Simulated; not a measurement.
# Timings for B4H4S: PBE, PBE0 and more

B4H4S has 9 atoms, and is taken here with a charge of +1 and with spin multiplicity 2. A run at the PBE0-D4/def2-TZVP level (185 basis functions) finished in 22 s, on 4 threads of an Intel Xeon at 2.5 GHz, building on an earlier run. Every run below took under a minute.

Neighbour distances: B–S 1.88 Å, B–B 1.65 to 1.87 Å, B–H 1.19 to 1.20 Å. Single points, computed with an electronic-structure code. Settings: def2-TZVP (185 functions); unrestricted; no search from other starts; started from an earlier run. Hardware for each run: 4 threads of an Intel Xeon at 2.5 GHz.

| Method | Energy (hartree) | Wall time |
| --- | --- | --- |
| PBE-D4 | −499.34923 | 17 s |
| r²SCAN-D4 | −499.58860 | 25 s |
| PBE0-D4 | −499.40341 | 22 s |

No ratio to PBE-D4 is drawn for r²SCAN-D4 or PBE0-D4, because of a start from an earlier run.

The PBE0-D4 run was launched with `dft run in.yaml --threads 4 --pin off --events-out ev --progress --plain --max-ram 3916MiB`.

Times are wall-clock times, each measured once on a shared host, where other jobs can slow it. The times of the program are those of a development build of December 2026. The results hold for the settings shown, and need not be converged.
